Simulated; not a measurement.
Mg31AlS32: results and run times by method

The system is a supercell of composition Mg31AlS32 with a charge of −1 per cell. A run at the HSE06 level (64 atoms, 1×1×1 shifted k mesh) finished in 14 s, on one NVIDIA GB200 GPU and 8 threads of an Arm Neoverse V2.

Cell: 64 atoms, edges of 10.364 Å, angles of 90°, 17.39 Å³ per atom. Single point with forces, populations and analysis of states, run with an electronic-structure code. Settings: plane waves to 420 eV with PAW; a 1×1×1 shifted k mesh; no spin polarisation; symmetry off. HSE06 took 14 s on one NVIDIA GB200 GPU and 8 threads of an Arm Neoverse V2. Result: gap 1.21 eV, largest force 0.208 eV/Å.

Starting cell: 64 atoms, edges of 10.364 Å, angles of 90°, 17.39 Å³ per atom. Its atoms' positions may differ from those above. Relaxation of the atoms, computed with an electronic-structure code. Further output: populations. Settings: plane waves to 420 eV with PAW; a 1×1×1 shifted k mesh; no spin polarisation; symmetry off. PBEsol took 3.4 s on one NVIDIA GB200 GPU and 8 threads of an Arm Neoverse V2. Result: gap 0.74 eV.

The HSE06 run was launched with:
    dft run in.yaml --threads 8 --pin off --max-ram 118750MiB --runs-dir r --events-out ev --progress --plain --backend cuda --devices 0, --max-vram 170GiB

Each time is the wall time of a single run on a host shared with other jobs, which makes it rough. Other jobs may have used the GPU too. The times of the program are those of a development build of December 2026. Gaps lie between the cell's highest filled and lowest empty level on the k mesh. The results hold for the settings shown, and need not be converged.
